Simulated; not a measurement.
# What PBE and r²SCAN cost for RuS

The system is a crystal of composition RuS. A run at the r²SCAN+U level (2 atoms, 6×6×6 k mesh) finished in 1.6 s, on 2 threads of an Arm Neoverse V2. Every run below took under five minutes.

Cell: 2 atoms, space group Fm-3m, edges of 3.602 Å, angles of 60°, 16.52 Å³ per atom. Single points with forces and stress, computed with an electronic-structure code.

| Method | Basis | k mesh | Gap (eV) | Pressure (GPa) | Net moment (μB) | Wall time | Hardware | Notes |
| --- | --- | --- | --- | --- | --- | --- | --- | --- |
| LDA+U | all-electron LAPW | 6×6×6 | none | −22.0 | 0.26 | 4.6 min | 1 thread, Arm Neoverse V2 | U = 2 eV on Ru; spin-polarised |
| PBE | all-electron LAPW | 9×9×9 | none | −14.3 | – | 8.5 s | 1 thread, Arm Neoverse V1 | no spin polarisation; also populations |
| r²SCAN+U | PAW, 500 eV | 6×6×6 | 1.40 | 0.8 | – | 1.6 s | 2 threads, Arm Neoverse V2 | U = 7 eV on Ru; no spin polarisation |

No ratio to PBE is drawn for r²SCAN+U, since the runs differ in hardware and settings.

The r²SCAN+U run was launched with `dft run input.yaml --threads 2 --pin off --max-ram 5632MiB --backend cpu --events-out ev --progress --plain --runs-dir out`.

Times are wall-clock times, each measured once on a host shared with other jobs, which makes it rough. The program was a development build of December 2026, and later builds may differ in speed. With spin, its times can include a search for a lower state. Gaps are read on the k mesh, which can miss the band edges. Results belong to these settings; their convergence is not shown here.
